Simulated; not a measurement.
# CH4NaS at 6 levels of theory: results, times and hardware

CH4NaS has 7 atoms, and is taken here with a charge of +1 and with spin multiplicity 1. A run at the CCSD(T)/def2-TZVPP level (161 basis functions) finished in 28 s, on 2 threads of an Arm Neoverse V1. Every run below took under a minute.

Neighbour distances: Na–S 2.74 Å, C–S 1.81 Å, S–H 1.34 Å, C–H 1.09 Å. Single points, run with an electronic-structure code. Settings: def2-TZVPP (161 functions). Each run used 2 threads of an Arm Neoverse V1.
- PBE-D4: 1.8 s; energy −600.49679 hartree
- r²SCAN-D4: 3.6 s; energy −600.76085 hartree
- B3LYP-D4: 2.8 s; energy −600.88347 hartree
- PBE0-D4: 2.5 s; energy −600.55470 hartree, HOMO–LUMO gap 6.29 eV
- ωB97M-V: 8.5 s; energy −600.77506 hartree
- CCSD(T) (7 frozen orbitals): 28 s; energy −600.03198 hartree, correlation energy −0.57953 hartree

At the same numerical settings on the same kind of machine, r²SCAN-D4 took about 2.0 times as long as PBE-D4, ωB97M-V about 4.7 times and CCSD(T) about 15 times.

The CCSD(T) run was launched with `dft run in.yaml --threads 2 --pin off --events-out ev --progress --plain --max-ram 4352MiB`.

Times are wall-clock times, each measured once on a host shared with other jobs, which makes it rough. The times of the program are those of a development build of December 2026. Unless noted, its times include a search for a lower state from other starts. Results belong to these settings; their convergence is not shown here.
